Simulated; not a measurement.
# Ta36BN60: results and run times by method

The system is a supercell of composition Ta36BN60 with a charge of +3 per cell. A run at the HSE06 level (97 atoms, 1×1×1 k mesh) finished in 1.9 min, on 8 threads of an Intel Xeon Platinum 8375C (Ice Lake), building on an earlier run. Every run below took under five minutes.

Cell: 97 atoms, edges of 11.632, 10.924 and 10.235 Å, angles of 90°, 90° and 110.8°, 12.53 Å³ per atom. Single points with forces, run with an electronic-structure code. Settings: no spin polarisation. Hardware for each run: 8 threads of an Intel Xeon Platinum 8375C (Ice Lake).

| Method | Basis | k mesh | Gap (eV) | Largest force (eV/Å) | Wall time | Notes |
| --- | --- | --- | --- | --- | --- | --- |
| PBEsol | PAW (an earlier set), 420 eV | 2×2×2 shifted | 1.82 | 0.276 | 69 s | started from an earlier run; also populations and analysis of states |
| r²SCAN | PAW (an earlier set), 500 eV | 1×1×1 | 1.82 | 0.276 | 14 s |  |
| HSE06 | PAW (an earlier set), 420 eV | 1×1×1 | 2.50 | 0.392 | 1.9 min | started from an earlier run; also populations and analysis of states |

No ratio to PBEsol is drawn for r²SCAN or HSE06, since the runs differ in settings.

The HSE06 run was launched with `dft run input.yaml --threads 8 --pin off --max-ram 19783MiB --backend cpu --events-out ev --progress --plain --runs-dir out`.

Times are wall-clock times, each measured once on a shared host, where other jobs can slow it. The times of the program are those of a development build of December 2026. Gaps lie between the cell's highest filled and lowest empty level on the k mesh. The results hold for the settings shown, and need not be converged.
